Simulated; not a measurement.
# Si2NO at 2 levels of theory: results, times and hardware

Si2NO has 4 atoms, and is taken here with a charge of +1 and with spin multiplicity 1. A run at the CCSD(T)/def2-TZVPP level (146 basis functions) needed 14 s, on 1 thread of an Intel Xeon 6975P-C (Granite Rapids). Every run below took under a minute.

Neighbour distances: Si–O 1.83 Å, Si–N 1.76 Å, N–O 1.66 Å. Single points, computed with an electronic-structure code. Each one ran with 1 thread of an Intel Xeon 6975P-C (Granite Rapids).
- PBE0 (def2-TZVPD, 163 functions; also forces): 3.3 s; energy −708.29671 hartree, HOMO–LUMO gap 5.49 eV
- CCSD(T) (def2-TZVPP, 146 functions; 12 frozen orbitals): 14 s; energy −707.56981 hartree, correlation energy −0.65029 hartree

No ratio is drawn from the two times, since the runs differ in settings.

The CCSD(T)/def2-TZVPP run was launched with `dft run input.yaml --threads 1 --pin off --max-ram 2610MiB --events-out events.jsonl --progress --plain --runs-dir runs`.

Times are wall-clock times, each measured once on a shared host, where other jobs can slow it. The times of the program are those of a development build of December 2026. Unless noted, its times include a search for a lower state from other starts. The results hold for the settings shown, and need not be converged.
